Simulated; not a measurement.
# C4H6N2O2Si at 3 levels of theory: results, times and hardware

C4H6N2O2Si has 15 atoms, and is taken here as neutral and with spin multiplicity 3, which need not be its ground state. A run at the PBE0-D4/def2-TZVP level (321 basis functions) took 2.5 min, on 4 threads of an Intel Xeon at 2.7 GHz.

Neighbour distances include: Si–N 1.74 Å, Si–C 1.87 Å, C–O 1.18 Å, C–N 1.21 Å. Single points, run with an electronic-structure code. Settings: def2-TZVP (321 functions); unrestricted; no search from other starts. Each one ran with 4 threads of an Intel Xeon at 2.7 GHz.
- PBE-D4 (started from an earlier run): 29 s; energy −704.95833 hartree
- r²SCAN-D4 (started from an earlier run): 91 s; energy −705.32363 hartree
- PBE0-D4: 2.5 min; energy −704.97317 hartree

No ratio to PBE-D4 is drawn for r²SCAN-D4 or PBE0-D4, because of different settings or a start from an earlier run.

The PBE0-D4 run was launched with `dft run in.yaml --threads 4 --pin off --events-out ev --progress --plain --max-ram 4787MiB`.

Each time is the wall time of a single run on a host shared with other jobs, which makes it rough. The times of the program are those of a development build of December 2026. The results hold for the settings shown, and need not be converged.
